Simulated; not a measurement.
# The cost of calculations on Al16N16H

The system is a supercell of composition Al16N16H. A run at the HSE06 level (33 atoms, 1×1×1 shifted k mesh) took 23 s, on one NVIDIA H100 GPU and 2 threads of an AMD EPYC 7R13 (Zen 3), building on an earlier run. Every run below took under a minute.

Cell: 33 atoms, edges of 6.260, 6.260 and 10.036 Å, angles of 90°, 90° and 120°, 10.32 Å³ per atom. Single points with forces, run with an electronic-structure code. Settings: a 1×1×1 shifted k mesh; spin-polarised; total moment held. Each one ran with one NVIDIA H100 GPU and 2 threads of an AMD EPYC 7R13 (Zen 3).
- PBE (plane waves to 550 eV with PAW): 3.4 s; gap 1.29 eV, largest force 0.017 eV/Å, net moment 1.00 μB
- r²SCAN (plane waves to 500 eV with PAW): 3.2 s; gap 2.01 eV, largest force 0.048 eV/Å, net moment 1.00 μB
- HSE06 (plane waves to 420 eV with PAW; started from an earlier run; also populations, field gradients and analysis of states): 23 s; gap 2.78 eV, largest force 0.131 eV/Å, net moment 1.00 μB

No ratio to PBE is drawn for r²SCAN or HSE06, since the runs differ in settings.

Each time is the wall time of a single run on a shared host, where other jobs can slow it. Other jobs may have used the GPU too. The program was a development build of December 2026, and later builds may differ in speed. With spin, its times can include a search for a lower state. Gaps lie between the cell's highest filled and lowest empty level on the k mesh. The 1×1×1 mesh is coarse, and a denser one would cost more. The results hold for the settings shown, and need not be converged.
